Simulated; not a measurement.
# LiAlH3S at 6 levels of theory: results, times and hardware

LiAlH3S has 6 atoms, and is taken here with a charge of +1 and with spin multiplicity 1. A run at the CCSD(T)/def2-TZVPP level (145 basis functions) needed 25 s, on 2 threads of an Intel Xeon at 2.5 GHz.

Neighbour distances: Al–S 2.15 Å, S–H 1.35 Å, Al–H 1.56 to 1.64 Å, Li–H 1.72 Å. Single points, computed with an electronic-structure code. Settings: def2-TZVPP (145 functions). Each one ran with 2 threads of an Intel Xeon at 2.5 GHz.
- PBE-D4: 6.5 s; energy −649.44751 hartree
- r²SCAN-D4: 9.6 s; energy −649.72693 hartree
- B3LYP-D4: 7.5 s; energy −649.84277 hartree
- PBE0-D4: 7.5 s; energy −649.51122 hartree, HOMO–LUMO gap 6.13 eV
- ωB97M-V: 18 s; energy −649.73103 hartree
- CCSD(T) (10 frozen orbitals): 25 s; energy −648.86123 hartree, correlation energy −0.34500 hartree

At the same numerical settings on the same kind of machine, CCSD(T) took about 3.3 times as long as B3LYP-D4.

The CCSD(T) run was launched with `dft run in.yaml --threads 2 --pin off --events-out ev --progress --plain --max-ram 4352MiB`.

Times are wall-clock times, each measured once on a host shared with other jobs, which makes it rough. The program was a development build of December 2026, and later builds may differ in speed. Unless noted, its times include a search for a lower state from other starts. The results hold for the settings shown, and need not be converged.
